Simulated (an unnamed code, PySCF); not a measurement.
# What CCSD(T) cost for C3H11BS

C3H11BS (SMILES C[B-](C)(C)[SH2+]) has 16 atoms, and is taken here as neutral and with spin multiplicity 1. A run at the CCSD(T)/def2-TZVPP level (320 basis functions) needed 22 min in the unnamed code, on 4 threads of an Arm Neoverse V2.

Neighbour distances: B–S 2.27 Å, B–C 1.60 Å, S–H 1.34 Å, C–H 1.09 to 1.10 Å. Single points, computed with the unnamed code. Hardware for each run: 4 threads of an Arm Neoverse V2.

| Method | Basis | Energy (hartree) | Correlation energy (hartree) | HOMO–LUMO gap (eV) | Dipole (D) | Wall time | Notes |
| --- | --- | --- | --- | --- | --- | --- | --- |
| LDA | def2-TZVPP (320 functions) | −541.22347 | – | 5.49 | – | 2.0 s |  |
| BLYP-D4 | def2-TZVPP (320 functions) | −543.97941 | – | 5.49 | – | 3.6 s |  |
| B97M-V | def2-TZVPP (320 functions) | −543.97439 | – | 6.09 | – | 14 s |  |
| r²SCAN-D4 | def2-TZVPP (320 functions) | −543.93837 | – | 6.08 | 2.46 | 8.0 s | also forces |
| HSE06-D4 | def2-TZVPP (320 functions) | −543.72120 | – | 7.08 | – | 5.5 s |  |
| PBE0-D4 | def2-TZVPP (320 functions) | −543.73971 | – | 7.87 | – | 5.5 s |  |
| ωB97X-V | def2-TZVPP (320 functions) | −543.95974 | – | 12.37 | – | 12 s |  |
| PBE-QIDH | def2-TZVPP (320 functions) | −543.62724 | – | – | – | 10 s | 9 frozen orbitals |
| MP2 | def2-QZVPP (628 functions) | −543.21685 | −0.90894 | – | – | 55 s | 9 frozen orbitals |
| RPA@PBE | def2-TZVPP (320 functions) | −543.71961 | −1.48179 | – | – | 11 s | 9 frozen orbitals |
| CCSD(T) | def2-TZVPP (320 functions) | −543.24878 | −0.95915 | – | – | 22 min | 9 frozen orbitals |

With matching settings and hardware, PBE-QIDH/def2-TZVPP took about 4.9 times as long as LDA/def2-TZVPP, RPA@PBE/def2-TZVPP about 5.4 times and CCSD(T)/def2-TZVPP about 650 times. No ratio to LDA/def2-TZVPP is drawn for r²SCAN-D4/def2-TZVPP or MP2/def2-QZVPP, since the runs differ in settings.

Neighbour distances: B–S 2.27 Å, B–C 1.60 Å, S–H 1.34 Å, C–H 1.09 to 1.10 Å. Single points, run with PySCF 2.14.0. Settings: density fitting. Each one ran with 2 threads of an Intel Xeon Platinum 8488C (Sapphire Rapids).

| Method | Basis | Energy (hartree) | Correlation energy (hartree) | HOMO–LUMO gap (eV) | Dipole (D) | Notes |
| --- | --- | --- | --- | --- | --- | --- |
| PBE-D4 | def2-TZVPP (320 functions) | −543.67225 | – | 5.50 | 2.44 |  |
| r²SCAN-D4 | def2-TZVPP (320 functions) | −543.93849 | – | 6.08 | 2.45 |  |
| B3LYP-D4 | def2-TZVPP (320 functions) | −544.11344 | – | 7.40 | 2.44 |  |
| PBE-QIDH | def2-TZVPP (320 functions) | −543.62716 | – | – | – | 9 frozen orbitals |
| MP2 | def2-TZVPP (320 functions) | −543.14213 | −0.85252 | – | – | 9 frozen orbitals |
| CCSD(T) | def2-SVP (129 functions) | −542.78339 | −0.78576 | – | – | 9 frozen orbitals |

The CCSD(T)/def2-TZVPP run was launched with `dft run in.yaml --threads 4 --pin off --events-out ev --progress --plain --max-ram 11315MiB`.

Times are wall-clock times, each measured once on a shared host, where other jobs can slow it. The times of the unnamed code are those of a development build of December 2026. Unless noted, its times include a search for a lower state from other starts. The results hold for the settings shown, and need not be converged.
